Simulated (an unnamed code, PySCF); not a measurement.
Timings for C5H7BCl2: r²SCAN, CCSD(T) and more

C5H7BCl2 (SMILES ClB(Cl)C=C1CCC1) has 15 atoms, and is taken here as neutral and with spin multiplicity 1. A run at the CCSD(T)/def2-SVP level (155 basis functions) finished in 44 s in the unnamed code, on 4 threads of an Arm Neoverse V1.

Neighbour distances: B–Cl 1.77 to 1.78 Å, C–C 1.36 to 1.56 Å, B–C 1.53 Å, C–H 1.11 Å. Single points, run with the unnamed code. Each one ran with 4 threads of an Arm Neoverse V1.

Method   Basis                       Energy (hartree)  Correlation energy (hartree)  Wall time  Notes
MP2      def2-TZVPP (368 functions)  −1138.53970       −1.29073                      13 s       16 frozen orbitals
CCSD(T)  def2-SVP (155 functions)    −1137.83839       −1.13320                      44 s       16 frozen orbitals

No ratio is drawn from the two times, since the runs differ in settings.

Another geometry was used too. Neighbour distances: B–Cl 1.73 Å, C–C 1.34 to 1.54 Å, B–C 1.53 Å, C–H 1.08 to 1.09 Å. TDDFT calculation with polarisability, computed with PySCF 2.14.0 (with in-house routines). Settings: aug-cc-pVDZ (255 functions); density fitting; WP04 (3 singlets). Result: lowest singlet excitation 5.20 eV, HOMO–LUMO gap 4.96 eV.

Neighbour distances: B–Cl 1.73 Å, C–C 1.34 to 1.54 Å, B–C 1.53 Å, C–H 1.08 to 1.09 Å. Single point, computed with the unnamed code. Settings: def2-SVP (155 functions); no search from other starts. r²SCAN-D4 took 2.4 s on 4 threads of an Arm Neoverse V1. Result: energy −1139.41035 hartree.

The CCSD(T)/def2-SVP run was launched with:
    dft run input.yaml --threads 4 --pin off --max-ram 7830MiB --events-out events.jsonl --progress --plain --runs-dir runs

Each time is the wall time of a single run on a host shared with other jobs, which makes it rough. The times of the unnamed code are those of a development build of December 2026. Unless noted, its times include a search for a lower state from other starts. The results hold for the settings shown, and need not be converged.
